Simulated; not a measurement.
# How long does PBE0 take for GaN3H8?

GaN3H8 has 12 atoms, and is taken here as neutral and with spin multiplicity 1. A geometry optimisation at the PBE0-D4/def2-mTZVP level (117 basis functions) took 34 s, on 4 threads of an Arm Neoverse V2. Every run below took under a minute.

Neighbour distances at the start: Ga–N 1.83 to 1.90 Å, N–H 1.01 Å, H–H 0.71 Å. No bond of normal length joins GaN3H6 and H2, which come within 2.27 Å. Geometry optimisation, run with an electronic-structure code. Settings: def2-mTZVP (117 functions). PBE0-D4 took 34 s on 4 threads of an Arm Neoverse V2. Result: energy −2093.55241 hartree, dipole 0.54 D.

Neighbour distances at the start: Ga–N 1.84 to 1.90 Å, N–H 1.02 Å, H–H 0.72 Å. No bond of normal length joins GaN3H6 and H2, which come within 2.27 Å. Geometry optimisation, computed with an electronic-structure code. Settings: def2-SVP (114 functions). PBE took 28 s on 2 threads of an Intel Xeon Platinum 8259CL (Cascade Lake). Result: energy −2093.06694 hartree, dipole 1.43 D.

The PBE0-D4/def2-mTZVP run was launched with `dft run input.yaml --threads 4 --pin off --max-ram 5120MiB --backend cpu --events-out ev --progress --plain --runs-dir out`.

Each time is the wall time of a single run on a shared host, where other jobs can slow it. The times of the program are those of a development build of December 2026. Unless noted, its times include a search for a lower state from other starts. Results belong to these settings; their convergence is not shown here.
